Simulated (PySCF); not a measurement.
# How long does CAM-B3LYP take for Bi2O2F2?

Bi2O2F2 has 6 atoms, and is taken here as neutral and with spin multiplicity 1. A run at the CAM-B3LYP level (108 basis functions) took 5.6 s in PySCF, on 2 threads of an AMD EPYC 9R45 (Zen 5), building on an earlier run. Every run below took under ten seconds.

Neighbour distances: Bi–Bi 3.21 Å, Bi–F 2.05 Å, Bi–O 2.12 Å. Single points with forces, run with PySCF 2.14.0. Settings: Bi def2-SVP with ECP60, O def2-SVP, F def2-SVP (108 functions); density fitting; started from an earlier run. Hardware for each run: 2 threads of an AMD EPYC 9R45 (Zen 5).

| Method | Energy (hartree) | HOMO–LUMO gap (eV) | Dipole (D) | Wall time |
| --- | --- | --- | --- | --- |
| BP86 | −779.51220 | 3.40 | 5.66 | 4.6 s |
| PBE | −778.92468 | 3.39 | 5.65 | 4.6 s |
| r²SCAN | −779.23933 | 3.94 | 6.08 | 5.7 s |
| CAM-B3LYP | −779.02613 | 7.92 | 6.40 | 5.6 s |

No ratio to PBE is drawn for r²SCAN or CAM-B3LYP, because of a start from an earlier run.

The CAM-B3LYP run was launched with `OMP_NUM_THREADS=2 python run.py`.

Times are wall-clock times, each measured once on a host shared with other jobs, which makes it rough. The results hold for the settings shown, and need not be converged.
